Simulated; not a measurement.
# MgBSiH3 at 2 levels of theory: results, times and hardware

MgBSiH3 has 6 atoms, and is taken here as neutral and with spin multiplicity 1. A geometry optimisation at the PBE0-D4/def2-TZVP level (118 basis functions) needed 33 s, on 2 threads of an Arm Neoverse V1.

Neighbour distances at the start: B–Si 1.83 Å, Mg–B 2.05 Å, Si–H 1.48 to 1.52 Å, B–H 1.19 Å. Geometry optimisation, computed with an electronic-structure code. Settings: def2-TZVP (118 functions). PBE0-D4 took 33 s on 2 threads of an Arm Neoverse V1. Result: energy −515.87656 hartree, dipole 4.33 D.

Neighbour distances at the start: B–Si 2.06 Å, Mg–B 2.48 Å, Si–H 1.67 Å, B–H 1.33 Å. Geometry optimisation, run with an electronic-structure code. Settings: def2-SVP (65 functions). PBE-D4 took 8.1 s on 2 threads of an Arm Neoverse V1. Result: energy −515.62981 hartree, dipole 4.23 D.

The PBE0-D4/def2-TZVP run was launched with `dft run in.yaml --threads 2 --pin off --events-out ev --progress --plain --max-ram 4352MiB`.

Each time is the wall time of a single run on a host shared with other jobs, which makes it rough. The times of the program are those of a development build of December 2026. Unless noted, its times include a search for a lower state from other starts. Results belong to these settings; their convergence is not shown here.
